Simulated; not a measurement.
# The cost of calculations on ZnGeSi2H2

ZnGeSi2H2 (SMILES [ZnH][Si]1=[Ge]=[SiH]1) has 6 atoms, and is taken here as neutral and with spin multiplicity 3, which need not be its ground state. A run at the PBE0/def2-TZVPD level (209 basis functions) finished in 49 s, on 2 threads of an Arm Neoverse V2. Every run below took under a minute.

Neighbour distances include: Ge–Si 2.35 to 2.41 Å, Zn–Si 2.36 Å, Si–Si 2.16 Å, Zn–H 1.55 Å. Single point, run with an electronic-structure code. Settings: def2-TZVPD (209 functions); unrestricted. PBE0 took 49 s on 2 threads of an Arm Neoverse V2. Result: energy −4435.73788 hartree.

Another geometry was used too. Neighbour distances include: Ge–Si 2.34 to 2.41 Å, Zn–Si 2.33 Å, Si–Si 2.17 Å, Zn–H 1.54 Å. Single point, computed with an electronic-structure code. Settings: def2-SVP (109 functions); unrestricted; no search from other starts. r²SCAN-D4 took 8.1 s on 2 threads of an Arm Neoverse V2. Result: energy −4435.70207 hartree.

The PBE0/def2-TZVPD run was launched with `dft run input.yaml --threads 2 --pin off --max-ram 4350MiB --events-out events.jsonl --progress --plain --runs-dir runs`.

Each time is the wall time of a single run on a shared host, where other jobs can slow it. The program was a development build of December 2026, and later builds may differ in speed. Unless noted, its times include a search for a lower state from other starts. The results hold for the settings shown, and need not be converged.
